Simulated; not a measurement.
# LiMgSiH3: results and run times by method

LiMgSiH3 has 6 atoms, and is taken here as neutral and with spin multiplicity 1. A run at the CCSD(T)/def2-TZVPP level (135 basis functions) took 13 s, on 2 threads of an Arm Neoverse V2. Every run below took under a minute.

Neighbour distances include: Mg–Si 2.54 Å, Li–Si 2.56 Å, Li–Mg 2.68 Å, Si–H 1.50 Å. Single points, run with an electronic-structure code. Settings: def2-TZVPP (135 functions). Each run used 2 threads of an Arm Neoverse V2.
- PBE-D4: 1.3 s; energy −498.56790 hartree
- r²SCAN-D4: 3.1 s; energy −498.80299 hartree
- B3LYP-D4: 1.9 s; energy −498.92675 hartree
- PBE0-D4: 1.6 s; energy −498.61751 hartree, HOMO–LUMO gap 2.84 eV
- ωB97M-V: 6.5 s; energy −498.80657 hartree
- CCSD(T) (6 frozen orbitals): 13 s; energy −498.13589 hartree, correlation energy −0.43821 hartree

On like hardware and at like settings, r²SCAN-D4 took about 2.4 times as long as PBE-D4, ωB97M-V about 5.0 times and CCSD(T) about 9.6 times.

The CCSD(T) run was launched with `dft run in.yaml --threads 2 --pin off --events-out ev --progress --plain --max-ram 4352MiB`.

Each time is the wall time of a single run on a shared host, where other jobs can slow it. The program was a development build of December 2026, and later builds may differ in speed. Unless noted, its times include a search for a lower state from other starts. Results belong to these settings; their convergence is not shown here.
